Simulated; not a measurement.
# NaLi6: results and run times by method

NaLi6 has 7 atoms, and is taken here with a charge of +1 and with spin multiplicity 1. A run at the CCSD(T)/def2-TZVPP level (146 basis functions) took 16 s, on 4 threads of an Arm Neoverse V1, building on an earlier run.

Neighbour distances: Na–Li 3.27 to 3.46 Å, Li–Li 2.77 to 3.07 Å. Single points, run with an electronic-structure code. Settings: no search from other starts; started from an earlier run. Each one ran with 4 threads of an Arm Neoverse V1.
- PBE (def2-TZVP, 116 functions; also forces): 1.1 s; energy −206.99520 hartree, HOMO–LUMO gap 0.92 eV
- revPBE (def2-TZVP, 116 functions): 1.0 s; energy −207.20907 hartree, HOMO–LUMO gap 0.93 eV
- r²SCAN (def2-TZVP, 116 functions): 2.1 s; energy −207.17642 hartree, HOMO–LUMO gap 1.06 eV
- HSE06 (def2-TZVP, 116 functions): 1.3 s; energy −207.02372 hartree, HOMO–LUMO gap 1.28 eV
- PBE0 (def2-TZVP, 116 functions): 1.1 s; energy −207.03490 hartree, HOMO–LUMO gap 1.95 eV
- CCSD(T) (def2-TZVPP, 146 functions; 1 frozen orbital): 16 s; energy −206.89773 hartree, correlation energy −0.49599 hartree

No ratio to PBE/def2-TZVP is drawn for the higher levels, since the runs differ in settings.

The CCSD(T)/def2-TZVPP run was launched with `dft run in.yaml --threads 4 --pin off --events-out ev --progress --plain --max-ram 3916MiB`.

Times are wall-clock times, each measured once on a shared host, where other jobs can slow it. The program was a development build of December 2026, and later builds may differ in speed. Results belong to these settings; their convergence is not shown here.
